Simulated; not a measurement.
Timings for Ga3AlP4: PBE, HSE06 and more

The system is a crystal of composition Ga3AlP4. A run at the HSE06 level (8 atoms, 4×4×4 k mesh) finished in 94 s, on 4 threads of an AMD EPYC 9R45 (Zen 5). Every run below took under five minutes.

Cell: 8 atoms, space group R3m, edges of 12.800 Å, angles of 17.3°, 20.33 Å³ per atom. Single points with forces, stress and bands on a path, run with an electronic-structure code. Settings: no spin polarisation. Each one ran with 4 threads of an AMD EPYC 9R45 (Zen 5).

Method  Basis        k mesh  Gap (eV)  Pressure (GPa)  Largest force (eV/Å)  Wall time  Notes
PBE     PAW, 420 eV  8×8×8   1.59      2.2             0.066                 5.5 s
r²SCAN  PAW, 500 eV  8×8×8   1.87      0.0             0.004                 7.5 s
HSE06   PAW, 420 eV  4×4×4   2.25      0.7             0.054                 94 s
PBE0    PAW, 420 eV  4×4×4   2.91      0.5             0.046                 91 s       also fields on a grid

No ratio to PBE is drawn for r²SCAN, HSE06 or PBE0, since the runs differ in settings.

Starting cell: 8 atoms, space group R3m, edges of 12.911 Å, angles of 17.3°, 20.88 Å³ per atom. Relaxation of cell and atoms, computed with an electronic-structure code. Settings: plane waves to 500 eV with PAW; an 8×8×8 k mesh; no spin polarisation. r²SCAN took 22 s on 4 threads of an AMD EPYC 9R45 (Zen 5). Result: relaxed volume 20.33 Å³/atom, gap 1.87 eV.

The HSE06 run was launched with:
    dft run input.yaml --threads 4 --pin off --max-ram 6451MiB --backend cpu --events-out ev --progress --plain --runs-dir out

Times are wall-clock times, each measured once on a host shared with other jobs, which makes it rough. The program was a development build of December 2026, and later builds may differ in speed. Gaps are read on the k mesh, which can miss the band edges. The results hold for the settings shown, and need not be converged.
